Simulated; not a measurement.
CH6BInSe: results and run times by method

CH6BInSe (SMILES B[Se][InH][CH3]) has 10 atoms, and is taken here as neutral and with spin multiplicity 1. A run at the CCSD(T)/def2-TZVPP level (244 basis functions) needed 5.2 min, on 4 threads of an Arm Neoverse V1. Every run below took under ten minutes.

Neighbour distances include: In–Se 2.55 Å, In–C 2.14 Å, B–Se 1.91 Å, In–H 1.72 Å. Single points, run with an electronic-structure code. Settings: core potential. Each one ran with 4 threads of an Arm Neoverse V1.

Method        Basis                       Energy (hartree)  Correlation energy (hartree)  HOMO–LUMO gap (eV)  Dipole (D)  Wall time  Notes
LDA           def2-TZVPP (244 functions)  −2653.86481       –                             3.54                –           1.6 s
revPBE-D4     def2-TZVPP (244 functions)  −2658.15456       –                             3.72                –           2.8 s
B97M-V        def2-TZVPP (244 functions)  −2657.88071       –                             4.03                –           13 s
r²SCAN-D4     def2-TZVPP (244 functions)  −2658.32123       –                             4.16                2.39        6.5 s      also forces
CAM-B3LYP-D4  def2-TZVPP (244 functions)  −2658.36641       –                             7.56                –           5.0 s
HSE06-D4      def2-TZVPP (244 functions)  −2657.93343       –                             4.76                –           4.9 s
PBE0-D4       def2-TZVPP (244 functions)  −2657.93693       –                             5.51                –           4.3 s
B2PLYP        def2-TZVPP (244 functions)  −2657.64170       –                             –                   –           8.0 s      15 frozen orbitals
MP2           def2-QZVPP (465 functions)  −2656.56276       −1.35701                      –                   –           29 s       15 frozen orbitals
RPA@PBE       def2-TZVPP (244 functions)  −2656.43516       −1.34137                      –                   –           8.5 s      15 frozen orbitals
CCSD(T)       def2-TZVPP (244 functions)  −2656.06277       −0.90852                      –                   –           5.2 min    15 frozen orbitals

With matching settings and hardware, B2PLYP/def2-TZVPP took about 4.9 times as long as LDA/def2-TZVPP, RPA@PBE/def2-TZVPP about 5.2 times and CCSD(T)/def2-TZVPP about 190 times. No ratio to LDA/def2-TZVPP is drawn for r²SCAN-D4/def2-TZVPP or MP2/def2-QZVPP, since the runs differ in settings.

The CCSD(T)/def2-TZVPP run was launched with:
    dft run in.yaml --threads 4 --pin off --events-out ev --progress --plain --max-ram 10444MiB

Each time is the wall time of a single run on a host shared with other jobs, which makes it rough. The program was a development build of December 2026, and later builds may differ in speed. Unless noted, its times include a search for a lower state from other starts. The results hold for the settings shown, and need not be converged.
